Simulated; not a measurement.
# How long does CCSD(T) take for SnNHO?

SnNHO (SMILES [O-][NH+]=[Sn]) has 4 atoms, and is taken here as neutral and with spin multiplicity 3, which need not be its ground state. A run at the CCSD(T)/def2-TZVPP level (126 basis functions) needed 2.2 min, on 1 thread of an Arm Neoverse V1. Every run below took under five minutes.

Neighbour distances: Sn–N 2.15 Å, N–O 1.27 Å, N–H 1.03 Å. Single points, computed with an electronic-structure code. Settings: unrestricted. Hardware for each run: 1 thread of an Intel Xeon 6975P-C (Granite Rapids).

| Method | Basis | Energy (hartree) | Wall time | Notes |
| --- | --- | --- | --- | --- |
| r²SCAN-D4 | def2-SVP (59 functions) | −344.69503 | 1.3 s | no search from other starts; core potential |
| HF | STO-3G (38 functions) | −6091.37236 | 1.7 s |  |

No cost ratio is given, since the runs differ in settings.

Another geometry was used too. Neighbour distances: Sn–N 2.14 Å, N–O 1.25 Å, N–H 1.04 Å. Single point, computed with an electronic-structure code. Settings: def2-TZVPP (126 functions); unrestricted; core potential. CCSD(T) (6 frozen orbitals) took 2.2 min on 1 thread of an Arm Neoverse V1. Result: energy −343.95716 hartree, correlation energy −0.73285 hartree.

The CCSD(T)/def2-TZVPP run was launched with `dft run input.yaml --threads 1 --pin off --max-ram 2610MiB --events-out events.jsonl --progress --plain --runs-dir runs`.

Each time is the wall time of a single run on a host shared with other jobs, which makes it rough. The program was a development build of December 2026, and later builds may differ in speed. Unless noted, its times include a search for a lower state from other starts. Results belong to these settings; their convergence is not shown here.
